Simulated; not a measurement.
# Ge2NH4Cl: results and run times by method

Ge2NH4Cl (SMILES [Cl][GeH2][NH+]=[GeH-]) has 8 atoms, and is taken here as neutral and with spin multiplicity 1. A run at the r²SCAN-D4/def2-SVP level (116 basis functions) needed 2.7 s, on 2 threads of an Arm Neoverse V2.

Neighbour distances: Ge–Cl 2.09 Å, Ge–N 1.82 to 1.83 Å, Ge–H 1.50 to 1.63 Å, N–H 1.01 Å. Single points, computed with an electronic-structure code. Each one ran with 2 threads of an Arm Neoverse V2.
- r²SCAN-D4 (def2-SVP, 116 functions; no search from other starts): 2.7 s; energy −4670.62645 hartree, HOMO–LUMO gap 3.26 eV
- HF (STO-3G, 54 functions): 0.36 s; energy −4614.22294 hartree

No ratio is drawn from the two times, since the runs differ in settings.

The r²SCAN-D4/def2-SVP run was launched with `dft run input.yaml --threads 2 --pin off --max-ram 4350MiB --events-out events.jsonl --progress --plain --runs-dir runs`.

Times are wall-clock times, each measured once on a shared host, where other jobs can slow it. The program was a development build of December 2026, and later builds may differ in speed. Unless noted, its times include a search for a lower state from other starts. The results hold for the settings shown, and need not be converged.
